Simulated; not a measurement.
# What LDA and CCSD(T) cost for BSi2H6Cl

BSi2H6Cl (SMILES [SiH3]B[SiH2]Cl) has 10 atoms, and is taken here as neutral and with spin multiplicity 1. A run at the CCSD(T)/def2-TZVPP level (241 basis functions) finished in 6.2 min, on 2 threads of an Intel Xeon at 2.7 GHz. Every run below took under ten minutes.

Neighbour distances: Si–Cl 2.06 Å, B–Si 2.00 to 2.01 Å, Si–H 1.49 Å, B–H 1.20 Å. Single points, computed with an electronic-structure code. Each one ran with 2 threads of an Intel Xeon at 2.7 GHz.

| Method | Basis | Energy (hartree) | Correlation energy (hartree) | HOMO–LUMO gap (eV) | Dipole (D) | Wall time | Notes |
| --- | --- | --- | --- | --- | --- | --- | --- |
| LDA | def2-TZVPP (241 functions) | −1063.52619 | – | 2.62 | – | 3.6 s |  |
| BLYP-D4 | def2-TZVPP (241 functions) | −1067.66186 | – | 2.83 | – | 4.2 s |  |
| B97M-V | def2-TZVPP (241 functions) | −1067.42779 | – | 3.28 | – | 15 s |  |
| r²SCAN-D4 | def2-TZVPP (241 functions) | −1067.57714 | – | 3.28 | 1.35 | 10 s | also forces |
| BHLYP-D4 | def2-TZVPP (241 functions) | −1067.68145 | – | 7.09 | – | 7.0 s |  |
| HSE06-D4 | def2-TZVPP (241 functions) | −1067.22580 | – | 4.11 | – | 8.5 s |  |
| PBE0-D4 | def2-TZVPP (241 functions) | −1067.24982 | – | 4.89 | – | 6.5 s |  |
| PBE-QIDH | def2-TZVPP (241 functions) | −1066.98407 | – | – | – | 12 s | 16 frozen orbitals |
| MP2 | def2-QZVPP (447 functions) | −1066.20444 | −0.57848 | – | – | 55 s | 16 frozen orbitals |
| RPA@PBE | def2-TZVPP (241 functions) | −1066.54679 | −1.01048 | – | – | 11 s | 16 frozen orbitals |
| CCSD(T) | def2-TZVPP (241 functions) | −1066.22228 | −0.62820 | – | – | 6.2 min | 16 frozen orbitals |

With matching settings and hardware, PBE-QIDH/def2-TZVPP took about 3.2 times as long as LDA/def2-TZVPP, RPA@PBE/def2-TZVPP about 3.1 times and CCSD(T)/def2-TZVPP about 100 times. No ratio to LDA/def2-TZVPP is drawn for r²SCAN-D4/def2-TZVPP or MP2/def2-QZVPP, since the runs differ in settings.

The CCSD(T)/def2-TZVPP run was launched with `dft run in.yaml --threads 2 --pin off --events-out ev --progress --plain --max-ram 4352MiB`.

Each time is the wall time of a single run on a shared host, where other jobs can slow it. The program was a development build of December 2026, and later builds may differ in speed. Unless noted, its times include a search for a lower state from other starts. Results belong to these settings; their convergence is not shown here.
